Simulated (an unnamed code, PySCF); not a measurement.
# Timings for C5H9OPSi: r²SCAN, CCSD(T) and more

C5H9OPSi (SMILES P[SiH2]Cc1ccco1) has 17 atoms, and is taken here as neutral and with spin multiplicity 1. A run at the CCSD(T)/def2-SVP level (165 basis functions) took 61 s in the unnamed code, on 4 threads of an Arm Neoverse V1.

Neighbour distances include: Si–P 2.27 Å, Si–C 1.91 Å, C–O 1.36 Å, C–C 1.37 to 1.48 Å. Single points, computed with the unnamed code. Hardware for each run: 4 threads of an Arm Neoverse V1.
- MP2 (def2-TZVPP, 396 functions; 16 frozen orbitals): 18 s; energy −900.53336 hartree, correlation energy −1.32096 hartree
- CCSD(T) (def2-SVP, 165 functions; 16 frozen orbitals): 61 s; energy −899.87527 hartree, correlation energy −1.18502 hartree

No ratio is drawn from the two times, since the runs differ in settings.

Another geometry was used too. Neighbour distances include: Si–P 2.24 Å, Si–C 1.92 Å, C–O 1.35 Å, C–C 1.36 to 1.48 Å. NMR calculation, computed with PySCF 2.14.0 (with in-house routines). Settings: pcSseg-1 (195 functions); density fitting; PBE0. Result: mean C shielding 77.1 ppm, mean H shielding 27.74 ppm, HOMO–LUMO gap 6.44 eV.

Another geometry was used too. Neighbour distances include: Si–P 2.24 Å, Si–C 1.93 Å, C–O 1.35 Å, C–C 1.36 to 1.48 Å. Single point, run with the unnamed code. Settings: def2-SVP (165 functions); no search from other starts. r²SCAN-D4 took 2.9 s on 4 threads of an Arm Neoverse V1. Result: energy −901.39855 hartree.

The CCSD(T)/def2-SVP run was launched with `dft run input.yaml --threads 4 --pin off --max-ram 7830MiB --events-out events.jsonl --progress --plain --runs-dir runs`.

Each time is the wall time of a single run on a shared host, where other jobs can slow it. The unnamed code was a development build of December 2026, and later builds may differ in speed. Unless noted, its times include a search for a lower state from other starts. The results hold for the settings shown, and need not be converged.
